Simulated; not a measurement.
# Si2PH3: results and run times by method

Si2PH3 (SMILES [Si]=P[SiH3]) has 6 atoms, and is taken here as neutral and with spin multiplicity 3, which need not be its ground state. A run at the r²SCAN-D4/def2-SVP level (69 basis functions) finished in 11 s, on 1 thread of an Intel Xeon at 2.5 GHz (Skylake/Cascade Lake). Every run below took under a minute.

Neighbour distances: Si–P 2.23 to 2.24 Å, Si–H 1.46 to 1.47 Å. Single points, run with an electronic-structure code. Settings: unrestricted. Each run used 1 thread of an Intel Xeon at 2.5 GHz (Skylake/Cascade Lake).

| Method | Basis | Energy (hartree) | Wall time | Notes |
| --- | --- | --- | --- | --- |
| r²SCAN-D4 | def2-SVP (69 functions) | −921.66091 | 11 s | no search from other starts |
| HF | STO-3G (30 functions) | −909.76135 | 6.9 s |  |

No ratio is drawn from the two times, since the runs differ in settings. A busy host probably lengthened the run of HF/STO-3G.

The r²SCAN-D4/def2-SVP run was launched with `dft run input.yaml --threads 1 --pin off --max-ram 2610MiB --events-out events.jsonl --progress --plain --runs-dir runs`.

Each time is the wall time of a single run on a host shared with other jobs, which makes it rough. The times of the program are those of a development build of December 2026. Unless noted, its times include a search for a lower state from other starts. Results belong to these settings; their convergence is not shown here.
